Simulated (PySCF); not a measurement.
# Timings for C5H11B: revPBE, X3LYP and more

C5H11B (SMILES B1CCCCC1) has 17 atoms, and is taken here as neutral and with spin multiplicity 1. An NMR calculation at the X3LYP/ANO-RCC-VDZP level (139 basis functions) finished in 22 s in PySCF, on 1 thread of an Arm Neoverse V2. Every run below took under five minutes.

Neighbour distances: C–C 1.53 Å, B–C 1.57 Å, C–H 1.09 to 1.10 Å, B–H 1.17 Å. NMR calculations, computed with PySCF 2.14.0 (with in-house routines). Settings: density fitting.
- revPBE (ANO-RCC-VDZP, 139 functions; also field gradients): 64 s on 1 thread of an Arm Neoverse V2; mean C shielding 155.2 ppm, mean H shielding 29.45 ppm, HOMO–LUMO gap 4.89 eV
- PBE0 (STO-3G, 41 functions; continuum solvent, chloroform): 3.9 s on 1 thread of an Arm Neoverse V1; mean C shielding 209.7 ppm, mean H shielding 31.25 ppm, HOMO–LUMO gap 8.72 eV
- X3LYP (ANO-RCC-VDZP, 139 functions): 22 s on 1 thread of an Arm Neoverse V2; mean C shielding 156.0 ppm, mean H shielding 29.62 ppm, HOMO–LUMO gap 6.90 eV

No ratio to revPBE/ANO-RCC-VDZP is drawn for PBE0/STO-3G or X3LYP/ANO-RCC-VDZP, since the runs differ in hardware or settings.

Times are wall-clock times, each measured once on a host shared with other jobs, which makes it rough. The results hold for the settings shown, and need not be converged.
